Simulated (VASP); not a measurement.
The cost of calculations on HgTe

The system is a periodic cell of composition HgTe. A run at the r²SCAN level (64 atoms, 1×1×1 k mesh) took 9.0 min in VASP, on one NVIDIA H100 GPU and 1 MPI rank on an Intel Xeon Platinum 8481C (Sapphire Rapids). Every run below took under ten minutes.

Cell: 64 atoms, space group F-43m, edges of 13.060 Å, angles of 90°, 34.80 Å³ per atom. Single points, run with VASP 6.6.1. Settings: plane waves to 520 eV with PAW (Hg, Te); no spin polarisation. Each run used one NVIDIA H100 GPU and 1 MPI rank on an Intel Xeon Platinum 8481C (Sapphire Rapids).

Method  k mesh         Gap (eV)  Pressure (GPa)  Wall time
PBEsol  1×1×1 shifted  1.30      0.1             2.6 min
r²SCAN  1×1×1          none      1.4             9.0 min

No ratio is drawn from the two times, since the runs differ in settings. The time of r²SCAN includes a first step with PBE, which took 2.0 min.

Each step of the r²SCAN run was launched with:
    mpirun -np 1 vasp_gam > vasp.out

Each time is the wall time of a single run on a host shared with other jobs, which makes it rough. Gaps are read on the k mesh, which can miss the band edges. The 1×1×1 mesh is coarse, and a denser one would cost more. Results belong to these settings; their convergence is not shown here.
